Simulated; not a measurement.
GaAl2H at 12 levels of theory: results, times and hardware

GaAl2H has 4 atoms, and is taken here with a charge of +1 and with spin multiplicity 2. A run at the BCCD/cc-pVDZ level (68 basis functions) finished in 1.8 min, on 1 thread of an Arm Neoverse V1. Every run below took under five minutes.

Neighbour distances: Ga–Al 2.60 Å, Al–Al 2.58 Å, Al–H 1.87 Å. Single points, run with an electronic-structure code.

Method         Basis                    Energy (hartree)  Correlation energy (hartree)  Wall time  Hardware                                            Notes
PBE            cc-pVTZ (125 functions)  −2409.50938       –                             6.0 s      1 × NVIDIA H100 + 2 threads, AMD EPYC 7R13 (Zen 3)  unrestricted
B97M-V         cc-pVTZ (125 functions)  −2409.58034       –                             10 s       1 × NVIDIA H100 + 2 threads, AMD EPYC 7R13 (Zen 3)  unrestricted
r²SCAN         cc-pVTZ (125 functions)  −2409.99139       –                             6.5 s      1 × NVIDIA H100 + 2 threads, AMD EPYC 7R13 (Zen 3)  unrestricted
HF             cc-pVTZ (125 functions)  −2407.44363       –                             23 s       1 thread, AMD EPYC 7R13 (Zen 3)                     unrestricted
B3LYP          cc-pVTZ (125 functions)  −2410.15836       –                             10 s       1 × NVIDIA H100 + 2 threads, AMD EPYC 7R13 (Zen 3)  unrestricted
PBE0           cc-pVTZ (125 functions)  −2409.58267       –                             7.0 s      1 × NVIDIA H100 + 2 threads, AMD EPYC 7R13 (Zen 3)  unrestricted
ωB97M-V        cc-pVTZ (125 functions)  −2409.92842       –                             7.0 s      1 × NVIDIA H100 + 2 threads, AMD EPYC 7R13 (Zen 3)  unrestricted
B2PLYP         cc-pVTZ (125 functions)  −2409.41309       –                             8.5 s      1 × NVIDIA H100 + 2 threads, AMD EPYC 7R13 (Zen 3)  24 frozen orbitals; unrestricted
MP2            cc-pVDZ (68 functions)   −2407.48946       −0.14425                      17 s       1 thread, Arm Neoverse V1                           24 frozen orbitals; restricted open-shell
RPA@PBE        cc-pVTZ (125 functions)  −2407.76381       −0.37228                      7.0 s      1 × NVIDIA H100 + 2 threads, AMD EPYC 7R13 (Zen 3)  24 frozen orbitals; unrestricted
MRCISD+Q(9,9)  cc-pVDZ (68 functions)   −2407.54026       –                             65 s       1 thread, Arm Neoverse V1                           frozen core; restricted open-shell
BCCD           cc-pVDZ (68 functions)   −2407.53075       −0.17339                      1.8 min    1 thread, Arm Neoverse V1                           24 frozen orbitals; unrestricted

No ratio to PBE/cc-pVTZ is drawn for the higher levels, because of different hardware or settings or searches for a lower state. ⟨S²⟩ of the unrestricted determinant reaches 0.97, against 0.75 for a pure spin state. The T1 diagnostic reaches 0.052, so coupled cluster is less dependable here than usual.

The BCCD/cc-pVDZ run was launched with:
    dft run in.yaml --threads 1 --pin off --events-out ev --progress --plain --max-ram 2393MiB

Each time is the wall time of a single run on a shared host, where other jobs can slow it. Other jobs may have used the GPU too. The program was a development build of December 2026, and later builds may differ in speed. Unless noted, its times include a search for a lower state from other starts. The results hold for the settings shown, and need not be converged.
